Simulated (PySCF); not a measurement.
# Timings for C4H6NO: CAM-B3LYP and PBE0

C4H6NO (SMILES C[n+]1ccoc1) has 12 atoms, and is taken here with a charge of +1 and with spin multiplicity 1. An NMR calculation at the PBE0/pcSseg-1 level (132 basis functions) took 30 s in PySCF, on 1 thread of an Intel Xeon at 2.5 GHz. Every run below took under a minute.

Neighbour distances: C–O 1.30 to 1.36 Å, C–N 1.32 to 1.46 Å, C–C 1.35 Å, C–H 1.09 to 1.10 Å. TDDFT calculation with polarisability, run with PySCF 2.14.0 (with in-house routines). Settings: def2-SVPD (171 functions); density fitting; continuum solvent, acetone. CAM-B3LYP (6 singlets) took 58 s on 1 thread of an Intel Xeon at 2.5 GHz. Result: lowest singlet excitation 6.29 eV, HOMO–LUMO gap 9.54 eV.

The geometry is the same as above. NMR calculation, computed with PySCF 2.14.0 (with in-house routines). Settings: pcSseg-1 (132 functions); density fitting; continuum solvent, chloroform. PBE0 took 30 s on 1 thread of an Intel Xeon at 2.5 GHz. Result: mean C shielding 64.9 ppm, mean H shielding 24.93 ppm, HOMO–LUMO gap 7.12 eV.

Times are wall-clock times, each measured once on a shared host, where other jobs can slow it. Results belong to these settings; their convergence is not shown here.
